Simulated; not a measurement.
Cu4H3 at 7 levels of theory: results, times and hardware

Cu4H3 has 7 atoms, and is taken here as neutral and with spin multiplicity 4, which need not be its ground state. A run at the CCSD(T)/def2-SVP level (139 basis functions) finished in 74 s, on 4 threads of an Intel Xeon 6975P-C (Granite Rapids), building on an earlier run. Every run below took under five minutes.

Neighbour distances: Cu–Cu 2.38 to 2.51 Å, Cu–H 1.59 to 1.72 Å. Single points, computed with an electronic-structure code. Settings: unrestricted; no search from other starts; started from an earlier run. Each run used 4 threads of an Intel Xeon 6975P-C (Granite Rapids).

Method     Basis                      Energy (hartree)  Correlation energy (hartree)  Wall time  Notes
PBE-D4     def2-TZVP (198 functions)  −6562.90851       –                             3.8 s
B97M-V     def2-TZVP (198 functions)  −6562.50509       –                             12 s
r²SCAN-D4  def2-TZVP (198 functions)  −6563.82438       –                             7.5 s
HF         def2-TZVP (198 functions)  −6557.37083       –                             11 s
PBE0-D4    def2-TZVP (198 functions)  −6562.85257       –                             9.5 s
MP2        def2-TZVP (198 functions)  −6559.08909       −1.71827                      13 s       36 frozen orbitals
CCSD(T)    def2-SVP (139 functions)   −6557.66766       −1.22568                      74 s       36 frozen orbitals

No ratio to PBE-D4/def2-TZVP is drawn for the higher levels, because of different settings or a start from an earlier run. The T1 diagnostic reaches 0.074, so coupled cluster is less dependable here than usual.

The CCSD(T)/def2-SVP run was launched with:
    dft run in.yaml --threads 4 --pin off --events-out ev --progress --plain --max-ram 4787MiB

Each time is the wall time of a single run on a shared host, where other jobs can slow it. The program was a development build of December 2026, and later builds may differ in speed. The results hold for the settings shown, and need not be converged.
